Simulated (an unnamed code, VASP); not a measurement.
# The cost of calculations on SrPb2Se3

The system is a crystal of composition SrPb2Se3. A relaxation of cell and atoms at the r²SCAN+rVV10 level (6 atoms, 6×6×6 k mesh) needed 50 min in VASP, with 1 MPI rank on an AMD EPYC (Zen 5).

Starting cell: 6 atoms, space group P6/mmm, edges of 7.417, 7.417 and 4.046 Å, angles of 90°, 90° and 120°, 32.13 Å³ per atom. Relaxation of cell and atoms, run with VASP 6.6.1. Settings: plane waves to 550 eV with PAW (Pb_d, Se, Sr_sv); a 6×6×6 k mesh; no spin polarisation. r²SCAN+rVV10 took 50 min with 1 MPI rank on an AMD EPYC (Zen 5). Result: relaxed volume 32.89 Å³/atom, no gap.

The time of r²SCAN+rVV10 includes a first relaxation with PBE, which took 13 min.

Starting cell: 6 atoms, space group P6/mmm, edges of 7.527, 7.527 and 4.154 Å, angles of 90°, 90° and 120°, 33.96 Å³ per atom. Relaxation of cell and atoms, computed with the unnamed code. Settings: plane waves to 420 eV with PAW; a 6×6×6 k mesh; no spin polarisation; PBEsol. Result: relaxed volume 32.13 Å³/atom, no gap.

Each step of the r²SCAN+rVV10 run was launched with `mpirun -np 1 vasp_std > vasp.out`.

Times are wall-clock times, each measured once on a shared host, where other jobs can slow it. The unnamed code was a development build of December 2026. The results hold for the settings shown, and need not be converged.
